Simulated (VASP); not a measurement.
# Timings for Ti2HgTlO6: PBE and r²SCAN

The system is a supercell of composition Ti2HgTlO6 with a charge of +1 per cell. A run at the r²SCAN+U level (10 atoms, 4×5×4 shifted k mesh) took 7.8 min in VASP, with 4 MPI ranks on an Intel Xeon Platinum 8488C (Sapphire Rapids).

Cell: 10 atoms, edges of 5.378, 5.414 and 5.531 Å, angles of 60.7°, 90.1° and 59.9°, 11.47 Å³ per atom. Single points with forces, stress and populations, computed with VASP 6.6.1. Settings: a 4×5×4 shifted k mesh; spin-polarised.
- PBE (plane waves to 520 eV with PAW (Hg, O, Ti_sv, Tl_d)): 8.5 min with 1 MPI rank on an AMD EPYC (Zen 5); largest force 4.926 eV/Å
- r²SCAN+U (plane waves to 580 eV with PAW (Hg, O, Ti_sv, Tl_d); U = 5.32 eV on Ti): 7.8 min with 4 MPI ranks on an Intel Xeon Platinum 8488C (Sapphire Rapids); largest force 6.824 eV/Å

No ratio is drawn from the two times, since the runs differ in hardware and settings. The forces show that the atoms are well away from equilibrium. The time of r²SCAN+U includes a first step with PBE, which took 2.7 min.

Each step of the r²SCAN+U run was launched with `mpirun -np 4 vasp_std > vasp.out`.

Each time is the wall time of a single run on a host shared with other jobs, which makes it rough. The results hold for the settings shown, and need not be converged.
